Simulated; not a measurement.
Timings for WH5OF2: HF and B3LYP

WH5OF2 has 9 atoms, and is taken here as neutral and with spin multiplicity 2. A geometry optimisation at the B3LYP/def2-SVP level (99 basis functions) needed 2.3 min, on 4 threads of an Arm Neoverse V1. Every run below took under five minutes.

Neighbour distances at the start: W–O 1.87 Å, F–F 1.30 Å, W–H 1.70 to 1.71 Å, O–H 0.97 Å. No bond of normal length joins WH5O and F2, which come within 2.61 Å. Geometry optimisation, run with an electronic-structure code. Settings: def2-SVP (99 functions); unrestricted; core potential. B3LYP took 2.3 min on 4 threads of an Arm Neoverse V1. Result: energy −344.87132 hartree, dipole 2.91 D.

Neighbour distances at the start: W–O 1.86 Å, F–F 1.27 Å, W–H 1.69 to 1.71 Å, O–H 0.94 Å. No bond of normal length joins WH5O and F2, which come within 2.74 Å. Geometry optimisation, run with an electronic-structure code. Settings: def2-SVP (99 functions); unrestricted; core potential. HF took 4.5 min on 2 threads of an Arm Neoverse V1. Result: energy −342.59791 hartree, dipole 3.77 D.

⟨S²⟩ of the unrestricted determinant reaches 1.78, against 0.75 for a pure spin state.

The B3LYP run was launched with:
    dft run input.yaml --threads 4 --pin off --max-ram 5120MiB --backend cpu --events-out ev --progress --plain --runs-dir out

Times are wall-clock times, each measured once on a shared host, where other jobs can slow it. The times of the program are those of a development build of December 2026. Unless noted, its times include a search for a lower state from other starts. The results hold for the settings shown, and need not be converged.
